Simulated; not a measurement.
# Timings for C2H7CuSn: HF and r²SCAN

C2H7CuSn (SMILES C[CH2][SnH+][CuH-]) has 11 atoms, and is taken here as neutral and with spin multiplicity 1. A run at the r²SCAN-D4/def2-SVP level (120 basis functions) needed 3.0 s, on 2 threads of an Arm Neoverse V2. Every run below took under ten seconds.

Neighbour distances include: Cu–Sn 2.59 Å, Sn–C 2.25 Å, C–C 1.53 Å, Sn–H 1.81 Å. Single points, run with an electronic-structure code. Each run used 2 threads of an Arm Neoverse V2.
- r²SCAN-D4 (def2-SVP, 120 functions; no search from other starts; core potential): 3.0 s; energy −1934.90845 hartree
- HF (STO-3G, 62 functions): 5.1 s; energy −7662.48331 hartree

No ratio is drawn from the two times, since the runs differ in settings.

The r²SCAN-D4/def2-SVP run was launched with `dft run input.yaml --threads 2 --pin off --max-ram 4350MiB --events-out events.jsonl --progress --plain --runs-dir runs`.

Each time is the wall time of a single run on a shared host, where other jobs can slow it. The program was a development build of December 2026, and later builds may differ in speed. Unless noted, its times include a search for a lower state from other starts. Results belong to these settings; their convergence is not shown here.
